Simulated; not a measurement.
# The cost of calculations on C2H8AlClGe

C2H8AlClGe (SMILES [CH3][AlH-]1[Cl+][CH]1[GeH3]) has 13 atoms, and is taken here as neutral and with spin multiplicity 1. A run at the CCSD(T)/def2-SVP level (136 basis functions) finished in 31 s, on 2 threads of an Intel Xeon Platinum 8259CL (Cascade Lake). Every run below took under a minute.

Neighbour distances include: Ge–C 1.97 Å, Al–Cl 2.55 Å, C–Cl 1.91 Å, Al–C 1.96 to 1.98 Å. Single points, computed with an electronic-structure code. Each run used 2 threads of an Intel Xeon Platinum 8259CL (Cascade Lake).
- MP2 (def2-TZVPP, 306 functions; 21 frozen orbitals): 16 s; energy −2858.10728 hartree, correlation energy −0.88760 hartree
- CCSD(T) (def2-SVP, 136 functions; 21 frozen orbitals): 31 s; energy −2857.42896 hartree, correlation energy −0.80279 hartree

No ratio is drawn from the two times, since the runs differ in settings.

Another geometry was used too. Neighbour distances include: Ge–C 1.96 Å, Al–Cl 2.24 Å, C–Cl 1.86 Å, Al–C 1.98 to 2.02 Å. Single point, run with an electronic-structure code. Settings: def2-SVP (136 functions); no search from other starts. r²SCAN-D4 took 3.6 s on 2 threads of an Intel Xeon Platinum 8259CL (Cascade Lake). Result: energy −2859.98681 hartree, HOMO–LUMO gap 5.66 eV.

The CCSD(T)/def2-SVP run was launched with `dft run input.yaml --threads 2 --pin off --max-ram 5220MiB --events-out events.jsonl --progress --plain --runs-dir runs`.

Each time is the wall time of a single run on a shared host, where other jobs can slow it. The times of the program are those of a development build of December 2026. Unless noted, its times include a search for a lower state from other starts. Results belong to these settings; their convergence is not shown here.
